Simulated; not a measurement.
# LiCaH: results and run times by method

LiCaH (SMILES [Li][CaH]) has 3 atoms, and is taken here as neutral and with spin multiplicity 1. A run at the CCSD(T)/def2-QZVPP level (135 basis functions) needed 21 s, on 1 thread of an Intel Xeon at 2.5 GHz (Skylake/Cascade Lake). Every run below took under a minute.

Neighbour distances: Li–Ca 3.26 Å, Ca–H 2.03 Å. Single points, computed with an electronic-structure code. Each one ran with 1 thread of an Intel Xeon at 2.5 GHz (Skylake/Cascade Lake).

| Method | Basis | Energy (hartree) | Correlation energy (hartree) | HOMO–LUMO gap (eV) | Dipole (D) | Wall time | Notes |
| --- | --- | --- | --- | --- | --- | --- | --- |
| PBE0 | def2-TZVPD (62 functions) | −685.45034 | – | 2.72 | 4.31 | 3.6 s | also forces |
| CCSD(T) | def2-QZVPP (135 functions) | −685.11103 | −0.34855 | – | – | 21 s | 5 frozen orbitals |

No cost ratio is given, since the runs differ in settings.

Another geometry was used too. Neighbour distances: Li–Ca 2.73 Å, Ca–H 2.03 Å. Single point, run with an electronic-structure code. Settings: def2-SVP (38 functions); no search from other starts. r²SCAN-D4 took 2.1 s on 1 thread of an Intel Xeon at 2.5 GHz (Skylake/Cascade Lake). Result: energy −685.49360 hartree.

The CCSD(T)/def2-QZVPP run was launched with `dft run input.yaml --threads 1 --pin off --max-ram 2610MiB --events-out events.jsonl --progress --plain --runs-dir runs`.

Each time is the wall time of a single run on a host shared with other jobs, which makes it rough. The program was a development build of December 2026, and later builds may differ in speed. Unless noted, its times include a search for a lower state from other starts. Results belong to these settings; their convergence is not shown here.
